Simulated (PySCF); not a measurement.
# B6SiH12: results and run times by method

B6SiH12 has 19 atoms, and is taken here as neutral and with spin multiplicity 1. An NMR calculation at the PBE0/pcSseg-1 level (186 basis functions) finished in 24 s in PySCF, on 1 thread of an Arm Neoverse V1. Every run below took under a minute.

Neighbour distances: B–Si 1.96 Å, B–B 1.63 to 1.97 Å, Si–H 1.47 to 1.48 Å, B–H 1.17 to 1.35 Å. NMR calculations, computed with PySCF 2.14.0 (with in-house routines). Settings: pcSseg-1 (186 functions); density fitting. Each one ran with 1 thread of an Arm Neoverse V1.

| Method | Mean H shielding (ppm) | HOMO–LUMO gap (eV) | Wall time |
| --- | --- | --- | --- |
| OLYP | 29.04 | 3.62 | 41 s |
| PBE0 | 29.11 | 5.51 | 24 s |

With matching settings and hardware, PBE0 took about 0.59 times as long as OLYP. A ratio under one can come from fewer iterations or a quieter host.

Times are wall-clock times, each measured once on a shared host, where other jobs can slow it. The results hold for the settings shown, and need not be converged.
